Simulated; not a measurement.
The cost of calculations on C3H4LiMg

C3H4LiMg (SMILES [CH]1[MgH][Li]2[CH2][C]12) has 9 atoms, and is taken here as neutral and with spin multiplicity 2. A run at the r²SCAN-D4/def2-SVP level (89 basis functions) finished in 5.7 s, on 2 threads of an Arm Neoverse N1. Every run below took under ten seconds.

Neighbour distances include: Mg–C 2.24 Å, Li–Mg 2.61 Å, C–C 1.26 to 1.34 Å, Li–C 2.17 to 2.28 Å. Single points, computed with an electronic-structure code. Settings: unrestricted. Each one ran with 2 threads of an Arm Neoverse N1.

Method     Basis                    Energy (hartree)  Wall time  Notes
r²SCAN-D4  def2-SVP (89 functions)  −323.96538        5.7 s      no search from other starts
HF         STO-3G (33 functions)    −318.88922        0.67 s

No ratio is drawn from the two times, since the runs differ in settings.

The r²SCAN-D4/def2-SVP run was launched with:
    dft run input.yaml --threads 2 --pin off --max-ram 4350MiB --events-out events.jsonl --progress --plain --runs-dir runs

Each time is the wall time of a single run on a host shared with other jobs, which makes it rough. The times of the program are those of a development build of December 2026. Unless noted, its times include a search for a lower state from other starts. Results belong to these settings; their convergence is not shown here.
